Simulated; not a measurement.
# Timings for RuSi: PBEsol and r²SCAN

The system is a crystal of composition RuSi. A relaxation of cell and atoms at the r²SCAN+rVV10 level (4 atoms, 12×12×12 k mesh) took 79 s, on 2 threads of an Arm Neoverse V1. Every run below took under five minutes.

Starting cell: 4 atoms, space group I4/mmm, edges of 7.209 Å, angles of 157.3°, 157.3° and 32.4°, 13.98 Å³ per atom. Relaxation of cell and atoms, run with an electronic-structure code. Settings: plane waves to 500 eV with PAW; a 12×12×12 k mesh; no spin polarisation. r²SCAN+rVV10 took 79 s on 2 threads of an Arm Neoverse V1. Result: relaxed volume 14.06 Å³/atom, no gap.

Starting cell: 4 atoms, space group I4/mmm, edges of 5.430 Å, angles of 145.1°, 145.1° and 50.2°, 13.05 Å³ per atom. Relaxation of cell and atoms, run with an electronic-structure code. Further output: fields on a grid. Settings: plane waves to 420 eV with PAW; a 10×10×10 k mesh; no spin polarisation. PBEsol took 98 s on 2 threads of an Arm Neoverse V1. Result: relaxed volume 13.98 Å³/atom, no gap.

The r²SCAN+rVV10 run was launched with `dft run input.yaml --threads 2 --pin off --max-ram 2211MiB --backend cpu --events-out ev --progress --plain --runs-dir out`.

Each time is the wall time of a single run on a shared host, where other jobs can slow it. The times of the program are those of a development build of December 2026. Results belong to these settings; their convergence is not shown here.
